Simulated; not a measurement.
Timings for AgSi24: r²SCAN and HSE06

The system is a supercell of composition AgSi24 with a charge of +1 per cell. A run at the HSE06 level (25 atoms, 1×1×1 shifted k mesh) finished in 5.2 s, on one NVIDIA H100 GPU and 4 threads of an AMD EPYC 7R13 (Zen 3).

Cell: 25 atoms, edges of 7.683, 7.683 and 11.525 Å, angles of 60°, 19.24 Å³ per atom. Single points with forces, populations and analysis of states, computed with an electronic-structure code. Settings: a 1×1×1 shifted k mesh; no spin polarisation; symmetry off.

Method  Basis        Gap (eV)  Largest force (eV/Å)  Wall time  Hardware
r²SCAN  PAW, 500 eV  1.23      0.132                 10 s       4 threads, AMD EPYC 7R13 (Zen 3)
HSE06   PAW, 420 eV  –         0.125                 5.2 s      1 × NVIDIA H100 + 4 threads, AMD EPYC 7R13 (Zen 3)

No cost ratio is given, since the runs differ in hardware and settings. At one k point in this cell, the results of HSE06 may be off.

The HSE06 run was launched with:
    dft run in.yaml --threads 4 --pin off --max-ram 42750MiB --runs-dir r --events-out ev --progress --plain --backend cuda --devices 0, --max-vram 37GiB

Times are wall-clock times, each measured once on a shared host, where other jobs can slow it. Other jobs may have used the GPU too. The times of the program are those of a development build of December 2026. Gaps lie between the cell's highest filled and lowest empty level on the k mesh. The 1×1×1 mesh is coarse, and a denser one would cost more. Results belong to these settings; their convergence is not shown here.
